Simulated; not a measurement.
# GaGeH4F: results and run times by method

GaGeH4F has 7 atoms, and is taken here as neutral and with spin multiplicity 1. A run at the CCSD(T)/def2-TZVP level (151 basis functions) finished in 36 s, on 2 threads of an Arm Neoverse V2. Every run below took under a minute.

Neighbour distances: Ga–Ge 2.63 Å, Ga–F 1.76 Å, Ge–H 1.58 to 1.71 Å, Ga–H 1.55 to 1.79 Å. Single points, run with an electronic-structure code. Each one ran with 2 threads of an Arm Neoverse V2.

| Method | Basis | Energy (hartree) | Correlation energy (hartree) | HOMO–LUMO gap (eV) | Dipole (D) | Wall time | Notes |
| --- | --- | --- | --- | --- | --- | --- | --- |
| PBE0 | def2-TZVPD (184 functions) | −4103.54817 | – | 5.76 | 2.31 | 5.1 s | also forces |
| CCSD(T) | def2-TZVP (151 functions) | −4101.20978 | −0.77945 | – | – | 36 s | 19 frozen orbitals |

No cost ratio is given, since the runs differ in settings.

Another geometry was used too. Neighbour distances: Ga–Ge 2.65 Å, Ga–F 1.74 Å, Ge–H 1.59 to 1.83 Å, Ga–H 1.53 to 1.76 Å. Single point, computed with an electronic-structure code. Settings: def2-SVP (98 functions); no search from other starts. r²SCAN-D4 took 1.5 s on 2 threads of an Arm Neoverse V2. Result: energy −4103.46675 hartree.

The CCSD(T)/def2-TZVP run was launched with `dft run input.yaml --threads 2 --pin off --max-ram 4350MiB --events-out events.jsonl --progress --plain --runs-dir runs`.

Each time is the wall time of a single run on a shared host, where other jobs can slow it. The times of the program are those of a development build of December 2026. Unless noted, its times include a search for a lower state from other starts. Results belong to these settings; their convergence is not shown here.
